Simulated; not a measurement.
# CH5AlB: results and run times by method

CH5AlB (SMILES B[CH2][AlH]) has 8 atoms, and is taken here as neutral and with spin multiplicity 2. A run at the CCSD(T)/def2-TZVPP level (174 basis functions) needed 2.0 min, on 2 threads of an Arm Neoverse N1.

Neighbour distances include: Al–C 2.01 Å, B–C 1.51 Å, Al–H 1.60 Å, C–H 1.09 Å. Single points, run with an electronic-structure code. Settings: def2-TZVPP (174 functions); unrestricted. Hardware for each run: 2 threads of an Arm Neoverse N1.
- PBE-D4: 4.8 s; energy −308.11896 hartree
- r²SCAN-D4: 11 s; energy −308.28792 hartree
- B3LYP-D4: 6.5 s; energy −308.40185 hartree
- PBE0-D4: 6.5 s; energy −308.15817 hartree
- ωB97M-V: 22 s; energy −308.29142 hartree
- CCSD(T) (7 frozen orbitals): 2.0 min; energy −307.75529 hartree, correlation energy −0.39467 hartree

No ratio to PBE-D4 is drawn for the higher levels, because of different settings or searches for a lower state.

The CCSD(T) run was launched with `dft run in.yaml --threads 2 --pin off --events-out ev --progress --plain --max-ram 4352MiB`.

Times are wall-clock times, each measured once on a shared host, where other jobs can slow it. The program was a development build of December 2026, and later builds may differ in speed. Unless noted, its times include a search for a lower state from other starts. The results hold for the settings shown, and need not be converged.
